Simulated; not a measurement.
# C3H7Ge: results and run times by method

C3H7Ge (SMILES C=C[CH2][GeH2]) has 11 atoms, and is taken here as neutral and with spin multiplicity 2. A run at the r²SCAN-D4/def2-SVP level (109 basis functions) needed 5.7 s, on 2 threads of an Arm Neoverse V1. Every run below took under ten seconds.

Neighbour distances: Ge–C 2.07 Å, C–C 1.34 to 1.45 Å, Ge–H 1.57 Å, C–H 1.08 to 1.09 Å. Single points, computed with an electronic-structure code. Settings: unrestricted. Each run used 2 threads of an Arm Neoverse V1.

| Method | Basis | Energy (hartree) | Wall time | Notes |
| --- | --- | --- | --- | --- |
| r²SCAN-D4 | def2-SVP (109 functions) | −2195.02835 | 5.7 s | no search from other starts |
| HF | STO-3G (40 functions) | −2167.94580 | 0.34 s |  |

No ratio is drawn from the two times, since the runs differ in settings. ⟨S²⟩ of the unrestricted determinant reaches 1.05, against 0.75 for a pure spin state.

The r²SCAN-D4/def2-SVP run was launched with `dft run input.yaml --threads 2 --pin off --max-ram 4350MiB --events-out events.jsonl --progress --plain --runs-dir runs`.

Each time is the wall time of a single run on a host shared with other jobs, which makes it rough. The times of the program are those of a development build of December 2026. Unless noted, its times include a search for a lower state from other starts. The results hold for the settings shown, and need not be converged.
